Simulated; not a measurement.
# The cost of calculations on SiC5

The system is a crystal of composition SiC5. A run at the r²SCAN level (12 atoms, 12×12×4 k mesh) finished in 34 s, on 1 thread of an Arm Neoverse V2. Every run below took under a minute.

Cell: 12 atoms, space group P6_3/mcm, edges of 4.650, 4.650 and 7.529 Å, angles of 90°, 90° and 120°, 11.75 Å³ per atom. Single points with forces and stress, computed with an electronic-structure code. Settings: no spin polarisation. Each run used 1 thread of an Arm Neoverse V2.

| Method | Basis | k mesh | Gap (eV) | Pressure (GPa) | Largest force (eV/Å) | Wall time |
| --- | --- | --- | --- | --- | --- | --- |
| PBE | PAW, 420 eV | 6×6×4 | none | 0.0 | 0.005 | 6.8 s |
| r²SCAN | PAW, 500 eV | 12×12×4 | none | −2.9 | 0.173 | 34 s |

No ratio is drawn from the two times, since the runs differ in settings.

The r²SCAN run was launched with `dft run input.yaml --threads 1 --pin off --max-ram 2560MiB --backend cpu --events-out ev --progress --plain --runs-dir out`.

Each time is the wall time of a single run on a shared host, where other jobs can slow it. The times of the program are those of a development build of December 2026. The results hold for the settings shown, and need not be converged.
